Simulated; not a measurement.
# What PBE and HSE06 cost for SrHf31HO64

The system is a supercell of composition SrHf31HO64 with a charge of −1 per cell. A run at the HSE06 level (97 atoms, 1×1×1 k mesh) took 21 s, on one NVIDIA H100 GPU and 4 threads of an AMD EPYC 7R13 (Zen 3), building on an earlier run. Every run below took under a minute.

Cell: 97 atoms, edges of 10.589, 11.438 and 10.203 Å, angles of 90°, 90° and 62.4°, 11.29 Å³ per atom. Single points with forces, run with an electronic-structure code. Settings: a 1×1×1 k mesh; no spin polarisation. Each one ran with one NVIDIA H100 GPU and 4 threads of an AMD EPYC 7R13 (Zen 3).
- PBE (plane waves to 420 eV with PAW (an earlier set); started from an earlier run): 3.0 s; gap 4.45 eV, largest force 0.014 eV/Å
- r²SCAN (plane waves to 500 eV with PAW (an earlier set)): 3.7 s; gap 4.95 eV, largest force 0.472 eV/Å
- HSE06 (plane waves to 420 eV with PAW (an earlier set); started from an earlier run; also populations and analysis of states): 21 s; gap 6.10 eV, largest force 0.622 eV/Å

No ratio to PBE is drawn for r²SCAN or HSE06, since the runs differ in settings. The gap is 1.65 eV wider with HSE06 than with PBE.

Each time is the wall time of a single run on a shared host, where other jobs can slow it. Other jobs may have used the GPU too. The times of the program are those of a development build of December 2026. Gaps lie between the cell's highest filled and lowest empty level on the k mesh. Results belong to these settings; their convergence is not shown here.
